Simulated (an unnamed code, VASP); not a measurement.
# Sr2GeTe3: results and run times by method

The system is a crystal of composition Sr2GeTe3. A relaxation of cell and atoms at the r²SCAN+rVV10 level (6 atoms, 6×6×2 k mesh) needed 58 min in VASP, with 1 MPI rank on an AMD EPYC (Zen 5).

Starting cell: 6 atoms, space group P-3m1, edges of 4.505, 4.505 and 11.152 Å, angles of 90°, 90° and 120°, 32.66 Å³ per atom. Relaxation of cell and atoms, run with VASP 6.6.1. Settings: plane waves to 550 eV with PAW (Ge_d, Sr_sv, Te); a 6×6×2 k mesh; no spin polarisation. r²SCAN+rVV10 took 58 min with 1 MPI rank on an AMD EPYC (Zen 5). Result: relaxed volume 33.69 Å³/atom, gap 1.74 eV.

The time of r²SCAN+rVV10 includes a first relaxation with PBE, which took 8.1 min.

Starting cell: 6 atoms, space group P-3m1, edges of 4.712, 4.712 and 11.653 Å, angles of 90°, 90° and 120°, 37.34 Å³ per atom. Relaxation of cell and atoms, computed with the unnamed code. Settings: plane waves to 420 eV with PAW; a 6×6×2 k mesh; no spin polarisation; PBEsol. Result: relaxed volume 32.66 Å³/atom, gap 1.44 eV.

Each step of the r²SCAN+rVV10 run was launched with `mpirun -np 1 vasp_std > vasp.out`.

Each time is the wall time of a single run on a host shared with other jobs, which makes it rough. The unnamed code was a development build of December 2026. Gaps are read on the k mesh, which can miss the band edges. The results hold for the settings shown, and need not be converged.
